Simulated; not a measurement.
C5H11F3Hf: results and run times by method

C5H11F3Hf (SMILES CC(C)(C)[CH2][Hf]([F])([F])[F]) has 20 atoms, and is taken here as neutral and with spin multiplicity 1. A run at the CCSD(T)/def2-TZVPP level (458 basis functions) took 46 s, on one NVIDIA H100 GPU and 4 threads of an AMD EPYC 7R13 (Zen 3). Every run below took under a minute.

Neighbour distances: Hf–F 1.90 to 1.91 Å, Hf–C 2.21 Å, C–C 1.53 to 1.54 Å, C–H 1.09 to 1.10 Å. Single points, computed with an electronic-structure code. Settings: core potential. Each one ran with one NVIDIA H100 GPU and 4 threads of an AMD EPYC 7R13 (Zen 3).

Method     Basis                       Energy (hartree)  Correlation energy (hartree)  HOMO–LUMO gap (eV)  Dipole (D)  Wall time  Notes
BLYP-D4    def2-TZVPP (458 functions)  −545.06983        –                             4.91                –           4.2 s
revPBE-D4  def2-TZVPP (458 functions)  −545.12349        –                             4.98                –           3.4 s
B97M-V     def2-TZVPP (458 functions)  −545.10750        –                             5.50                –           5.5 s
r²SCAN-D4  def2-TZVPP (458 functions)  −544.98206        –                             5.41                1.59        4.5 s      also forces
BHLYP-D4   def2-TZVPP (458 functions)  −544.87263        –                             9.06                –           4.2 s
HSE06-D4   def2-TZVPP (458 functions)  −544.63647        –                             6.36                –           6.5 s
PBE0-D4    def2-TZVPP (458 functions)  −544.66351        –                             7.14                –           3.8 s
B2PLYP     def2-TZVPP (458 functions)  −544.74681        –                             –                   –           5.5 s      8 frozen orbitals
MP2        def2-QZVPP (867 functions)  −544.18573        −2.13898                      –                   –           11 s       8 frozen orbitals
RPA@PBE    def2-TZVPP (458 functions)  −544.97445        −3.07269                      –                   –           4.6 s      8 frozen orbitals
CCSD(T)    def2-TZVPP (458 functions)  −544.10402        −2.08077                      –                   –           46 s       8 frozen orbitals

No ratio to BLYP-D4/def2-TZVPP is drawn for the higher levels, because of different settings or a GPU on a shared host.

The CCSD(T)/def2-TZVPP run was launched with:
    dft run in.yaml --threads 4 --pin off --events-out ev --progress --plain --max-ram 66560MiB --backend cuda --devices 0, --max-vram 37GiB

Each time is the wall time of a single run on a shared host, where other jobs can slow it. Other jobs may have used the GPU too. The times of the program are those of a development build of December 2026. Unless noted, its times include a search for a lower state from other starts. The results hold for the settings shown, and need not be converged.
